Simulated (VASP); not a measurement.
Timings for U3Sb4: PBE and r²SCAN

The system is a crystal of composition U3Sb4. A run at the r²SCAN level (14 atoms, 5×5×5 k mesh) took 89 min in VASP, with 4 MPI ranks on an Intel Xeon Platinum 8488C (Sapphire Rapids).

Cell: 14 atoms, space group I-43d, edges of 7.877 Å, angles of 109.5°, 26.87 Å³ per atom. Single point with forces, stress, populations and field gradients, computed with VASP 6.6.1. Settings: plane waves to 800 eV with PAW (Sb, U); a 5×5×5 k mesh; spin-polarised. r²SCAN took 89 min with 4 MPI ranks on an Intel Xeon Platinum 8488C (Sapphire Rapids). Result: no gap, pressure 3.6 GPa, largest force 0.017 eV/Å, net moment 12.91 μB.

The time of r²SCAN includes a first step with PBE, which took 18 min.

Cell: 14 atoms, space group I-43d, edges of 7.877 Å, angles of 109.5°, 26.87 Å³ per atom. Single point with forces, stress, populations and field gradients, computed with VASP 6.6.1. Settings: plane waves to 400 eV with PAW (Sb, U); a 5×5×5 k mesh; spin-polarised. PBE took 5.5 min with 4 MPI ranks on an Intel Xeon Platinum 8488C (Sapphire Rapids). Result: no gap, pressure 0.2 GPa, largest force 0.448 eV/Å, net moment 12.05 μB.

Each step of the r²SCAN run was launched with:
    mpirun -np 4 vasp_std > vasp.out

Times are wall-clock times, each measured once on a shared host, where other jobs can slow it. Some runs may not have reached the lowest state. Results belong to these settings; their convergence is not shown here.
